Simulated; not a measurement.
# The cost of calculations on MgSn2N2

The system is a crystal of composition MgSn2N2. A run at the r²SCAN level (10 atoms, 8×8×8 k mesh) took 52 s, on 1 thread of an Intel Xeon 6975P-C (Granite Rapids).

Starting cell: 10 atoms, space group Ibam, edges of 6.485 Å, angles of 123.1°, 82.9° and 125.3°, 17.90 Å³ per atom. Relaxation of cell and atoms, computed with an electronic-structure code. Settings: plane waves to 420 eV with PAW; an 8×8×8 k mesh; no spin polarisation. PBE took 2.5 min on 1 thread of an Intel Xeon 6975P-C (Granite Rapids). Result: relaxed volume 17.89 Å³/atom, no gap.

Another cell: 10 atoms, space group Ibam, edges of 6.474 Å, angles of 123.1°, 83.2° and 124.9°, 17.89 Å³ per atom. Single point with forces and stress, computed with an electronic-structure code. Settings: plane waves to 500 eV with PAW; an 8×8×8 k mesh; no spin polarisation. r²SCAN took 52 s on 1 thread of an Intel Xeon 6975P-C (Granite Rapids). Result: no gap, pressure −2.9 GPa, largest force 0.206 eV/Å.

The r²SCAN run was launched with `dft run input.yaml --threads 1 --pin off --max-ram 2560MiB --backend cpu --events-out ev --progress --plain --runs-dir out`.

Times are wall-clock times, each measured once on a host shared with other jobs, which makes it rough. The program was a development build of December 2026, and later builds may differ in speed. The results hold for the settings shown, and need not be converged.
